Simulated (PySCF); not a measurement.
# C4H9NOSi: results and run times by method

C4H9NOSi (SMILES O=CN1CCC[SiH2]1) has 16 atoms, and is taken here as neutral and with spin multiplicity 1. An NMR calculation at the PBE0/pcSseg-1 level (171 basis functions) took 16 s in PySCF, on 1 thread of an Arm Neoverse V2. Every run below took under a minute.

Neighbour distances include: Si–N 1.78 Å, Si–C 1.89 Å, C–O 1.21 Å, C–N 1.36 to 1.46 Å. NMR calculations, computed with PySCF 2.14.0 (with in-house routines). Settings: pcSseg-1 (171 functions); density fitting. Each one ran with 1 thread of an Arm Neoverse V2.

| Method | Mean C shielding (ppm) | Mean H shielding (ppm) | HOMO–LUMO gap (eV) | Wall time | Notes |
| --- | --- | --- | --- | --- | --- |
| B97-2 | 121.9 | 28.09 | 7.29 | 16 s |  |
| PBE0 | 121.5 | 27.90 | 7.57 | 16 s | continuum solvent, cyclohexane |

No ratio is drawn from the two times, since the runs differ in settings.

Times are wall-clock times, each measured once on a shared host, where other jobs can slow it. The results hold for the settings shown, and need not be converged.
